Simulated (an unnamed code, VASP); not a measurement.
# RhO2 at 2 levels of theory: results, times and hardware

The system is a slab of composition RhO2. A relaxation of the atoms and part of the cell at the r²SCAN level (3 atoms, 18×18×1 k mesh) took 2.0 min in the unnamed code, on 2 threads of an Intel Xeon at 2.7 GHz.

Starting cell: 3 atoms, edges of 2.829, 2.829 and 22.000 Å, angles of 90°, 90° and 120°. Relaxation of the atoms and part of the cell, computed with the unnamed code. Settings: plane waves to 500 eV with PAW; an 18×18×1 k mesh; no spin polarisation. r²SCAN took 2.0 min on 2 threads of an Intel Xeon at 2.7 GHz. Result: no gap.

Another structure of this composition: 3 atoms, edges of 3.069, 3.069 and 21.862 Å, angles of 90°, 90° and 120°. Single point with forces and stress, computed with VASP 6.6.1. Settings: plane waves to 520 eV with PAW (O, Rh_pv); a 33×33×1 k mesh; no spin polarisation; PBE-D3(BJ) with 1 MPI rank on an Intel Xeon. Result: no gap, largest force 0.032 eV/Å.

The r²SCAN run was launched with `dft run input.yaml --threads 2 --pin off --max-ram 4096MiB --backend cpu --events-out ev --progress --plain --runs-dir out`.

Each time is the wall time of a single run on a host shared with other jobs, which makes it rough. The times of the unnamed code are those of a development build of December 2026. The results hold for the settings shown, and need not be converged.
